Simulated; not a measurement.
# The cost of calculations on CH6AlSSi

CH6AlSSi (SMILES C[SiH2][S][AlH+]) has 10 atoms, and is taken here with a charge of +1 and with spin multiplicity 1. A run at the r²SCAN-D4/def2-SVP level (98 basis functions) finished in 1.9 s, on 2 threads of an Arm Neoverse V1.

Neighbour distances include: Si–S 2.45 Å, Al–S 2.08 Å, Si–C 1.88 Å, Si–H 1.46 Å. Single points, run with an electronic-structure code. Each run used 2 threads of an Arm Neoverse V1.
- r²SCAN-D4 (def2-SVP, 98 functions; no search from other starts): 1.9 s; energy −971.17092 hartree
- HF (STO-3G, 38 functions): 0.14 s; energy −958.57611 hartree

No ratio is drawn from the two times, since the runs differ in settings.

The r²SCAN-D4/def2-SVP run was launched with `dft run input.yaml --threads 2 --pin off --max-ram 4350MiB --events-out events.jsonl --progress --plain --runs-dir runs`.

Each time is the wall time of a single run on a shared host, where other jobs can slow it. The program was a development build of December 2026, and later builds may differ in speed. Unless noted, its times include a search for a lower state from other starts. Results belong to these settings; their convergence is not shown here.
